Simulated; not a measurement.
# What PBEsol and r²SCAN cost for Cs3GaF6

The system is a crystal of composition Cs3GaF6. A relaxation of cell and atoms at the r²SCAN+rVV10 level (10 atoms, 4×4×4 k mesh) took 2.7 min, on 4 threads of an Intel Xeon Platinum 8259CL (Cascade Lake). Every run below took under five minutes.

Starting cell: 10 atoms, space group R-3, edges of 6.510 Å, angles of 62°, 20.40 Å³ per atom. Relaxation of cell and atoms, computed with an electronic-structure code. Further output: fields on a grid. Settings: plane waves to 500 eV with PAW; a 4×4×4 k mesh; no spin polarisation. r²SCAN+rVV10 took 2.7 min on 4 threads of an Intel Xeon Platinum 8259CL (Cascade Lake). Result: relaxed volume 20.16 Å³/atom, gap 7.02 eV.

Starting cell: 10 atoms, space group R3, edges of 6.902 Å, angles of 55.5°, 20.79 Å³ per atom. Relaxation of cell and atoms, computed with an electronic-structure code. Further output: fields on a grid. Settings: plane waves to 420 eV with PAW; a 4×4×4 k mesh; no spin polarisation. PBEsol took 1.7 min on 4 threads of an Intel Xeon Platinum 8259CL (Cascade Lake). Result: relaxed volume 20.40 Å³/atom, gap 6.04 eV.

The r²SCAN+rVV10 run was launched with `dft run input.yaml --threads 4 --pin off --max-ram 4608MiB --backend cpu --events-out ev --progress --plain --runs-dir out`.

Times are wall-clock times, each measured once on a host shared with other jobs, which makes it rough. The times of the program are those of a development build of December 2026. Gaps are read on the k mesh, which can miss the band edges. The results hold for the settings shown, and need not be converged.
